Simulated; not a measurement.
# Timings for MoNH3O3: PBE, PBE0 and more

MoNH3O3 has 8 atoms, and is taken here with a charge of +1 and with spin multiplicity 2. A run at the PBE0-D4/def2-TZVP level (182 basis functions) finished in 5.5 s, on 4 threads of an Arm Neoverse V2, building on an earlier run. Every run below took under ten seconds.

Neighbour distances: Mo–O 1.89 Å, Mo–N 1.64 Å, O–H 0.97 Å. Single points, run with an electronic-structure code. Settings: def2-TZVP (182 functions); unrestricted; no search from other starts; core potential; started from an earlier run. Hardware for each run: 4 threads of an Arm Neoverse V2.

| Method | Energy (hartree) | Wall time |
| --- | --- | --- |
| PBE-D4 | −350.08865 | 3.8 s |
| r²SCAN-D4 | −350.23704 | 8.0 s |
| PBE0-D4 | −349.99466 | 5.5 s |

No ratio to PBE-D4 is drawn for r²SCAN-D4 or PBE0-D4, because of a start from an earlier run.

The PBE0-D4 run was launched with `dft run in.yaml --threads 4 --pin off --events-out ev --progress --plain --max-ram 3916MiB`.

Times are wall-clock times, each measured once on a host shared with other jobs, which makes it rough. The program was a development build of December 2026, and later builds may differ in speed. Results belong to these settings; their convergence is not shown here.
